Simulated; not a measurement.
# Timings for CH3GaInSi: HF and r²SCAN

CH3GaInSi has 7 atoms, and is taken here with a charge of +1 and with spin multiplicity 1. A run at the r²SCAN-D4/def2-SVP level (105 basis functions) took 2.7 s, on 2 threads of an Intel Xeon Platinum 8259CL (Cascade Lake). Every run below took under ten seconds.

Neighbour distances: In–C 2.56 Å, Si–C 1.82 Å, Ga–H 1.85 Å, C–H 1.09 Å. No bond of normal length joins CH2InSi and GaH, which come within 2.93 Å. Single points, run with an electronic-structure code. Each one ran with 2 threads of an Intel Xeon Platinum 8259CL (Cascade Lake).

| Method | Basis | Energy (hartree) | HOMO–LUMO gap (eV) | Wall time | Notes |
| --- | --- | --- | --- | --- | --- |
| r²SCAN-D4 | def2-SVP (105 functions) | −2443.69896 | 0.98 | 2.7 s | no search from other starts; core potential |
| HF | STO-3G (62 functions) | −7908.18858 | – | 6.9 s |  |

No ratio is drawn from the two times, since the runs differ in settings.

The r²SCAN-D4/def2-SVP run was launched with `dft run input.yaml --threads 2 --pin off --max-ram 4350MiB --events-out events.jsonl --progress --plain --runs-dir runs`.

Each time is the wall time of a single run on a host shared with other jobs, which makes it rough. The times of the program are those of a development build of December 2026. Unless noted, its times include a search for a lower state from other starts. Results belong to these settings; their convergence is not shown here.
